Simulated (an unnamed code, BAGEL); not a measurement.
# The cost of calculations on C2H3BF2

C2H3BF2 has 8 atoms, and is taken here with a charge of +1 and with spin multiplicity 2. A run at the PBE0/def2-TZVPD level (218 basis functions) needed 16 s in the unnamed code, on 1 thread of an Arm Neoverse V1. Every run below took under a minute.

Neighbour distances: B–F 1.33 to 1.34 Å, C–C 1.35 Å, B–C 1.55 Å, C–H 1.10 Å. Single point, run with the unnamed code. Settings: def2-TZVPD (218 functions); unrestricted. PBE0 took 16 s on 1 thread of an Arm Neoverse V1. Result: energy −302.06109 hartree.

Another geometry was used too. Neighbour distances: B–F 1.28 to 1.29 Å, C–C 1.30 Å, B–C 1.64 Å, C–H 1.09 to 1.10 Å. Single point, computed with BAGEL 1.2.2. Settings: def2-SVP (85 functions); restricted open-shell; density fitting with qzvpp-jkfit. HF took 4.5 s on 1 thread of an Arm Neoverse N1. Result: energy −300.56611 hartree.

The PBE0/def2-TZVPD run was launched with `dft run input.yaml --threads 1 --pin off --max-ram 2610MiB --events-out events.jsonl --progress --plain --runs-dir runs`.

Times are wall-clock times, each measured once on a shared host, where other jobs can slow it. The unnamed code was a development build of December 2026, and later builds may differ in speed. Unless noted, its times include a search for a lower state from other starts. Results belong to these settings; their convergence is not shown here.
